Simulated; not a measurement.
# What PBE and CCSD(T) cost for CH3Al2Cl

CH3Al2Cl has 7 atoms, and is taken here with a charge of +1 and with spin multiplicity 2. A run at the CCSD(T)/def2-TZVPP level (199 basis functions) finished in 12 min, on 2 threads of an Arm Neoverse V2.

Neighbour distances include: Al–Cl 2.10 Å, Al–Al 2.43 Å, Al–C 1.95 to 1.96 Å, Al–H 1.59 Å. Single points, run with an electronic-structure code. Settings: unrestricted. Each one ran with 2 threads of an Arm Neoverse V2.

| Method | Basis | Energy (hartree) | Correlation energy (hartree) | Wall time | Notes |
| --- | --- | --- | --- | --- | --- |
| PBE-D4 | def2-TZVPP (199 functions) | −984.23072 | – | 4.2 s |  |
| r²SCAN-D4 | def2-TZVPP (199 functions) | −984.63446 | – | 11 s |  |
| B3LYP-D4 | def2-TZVPP (199 functions) | −984.80462 | – | 7.5 s |  |
| PBE0-D4 | def2-TZVPP (199 functions) | −984.31451 | – | 6.5 s |  |
| ωB97M-V | def2-TZVPP (199 functions) | −984.65606 | – | 23 s |  |
| B2PLYP | def2-TZVPP (199 functions) | −984.33607 | – | 9.5 s | 16 frozen orbitals |
| MP2 | def2-QZVPP (357 functions) | −983.28461 | −0.51261 | 37 s | 16 frozen orbitals |
| CCSD(T) | def2-TZVPP (199 functions) | −983.28257 | −0.53875 | 12 min | 16 frozen orbitals |

No ratio to PBE-D4/def2-TZVPP is drawn for the higher levels, because of different settings or searches for a lower state.

The CCSD(T)/def2-TZVPP run was launched with `dft run in.yaml --threads 2 --pin off --events-out ev --progress --plain --max-ram 4352MiB`.

Each time is the wall time of a single run on a shared host, where other jobs can slow it. The times of the program are those of a development build of December 2026. Unless noted, its times include a search for a lower state from other starts. The results hold for the settings shown, and need not be converged.
